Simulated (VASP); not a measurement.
Si4N: results and run times by method

The system is a crystal of composition Si4N. A run at the r²SCAN level (10 atoms, 8×8×8 k mesh) needed 30 min in VASP, with 1 MPI rank on an AMD EPYC (Zen 5).

Cell: 10 atoms, space group I4_1/a, edges of 6.013 Å, angles of 100.9°, 100.9° and 128.5°, 15.32 Å³ per atom. Single points with forces and stress, run with VASP 6.6.1. Settings: an 8×8×8 k mesh; no spin polarisation.

Method  Basis                Gap (eV)  Pressure (GPa)  Largest force (eV/Å)  Wall time  Hardware                                 Notes
PBE     PAW (N, Si), 600 eV  none      −0.1            0.005                 4.4 min    1 MPI rank, Intel Xeon (Emerald Rapids)  also fields on a grid
r²SCAN  PAW (N, Si), 660 eV  none      −2.1            0.072                 30 min     1 MPI rank, AMD EPYC (Zen 5)

No ratio is drawn from the two times, since the runs differ in hardware and settings. The time of r²SCAN includes a first step with PBE, which took 7.2 min.

Each step of the r²SCAN run was launched with:
    mpirun -np 1 vasp_std > vasp.out

Times are wall-clock times, each measured once on a shared host, where other jobs can slow it. The results hold for the settings shown, and need not be converged.
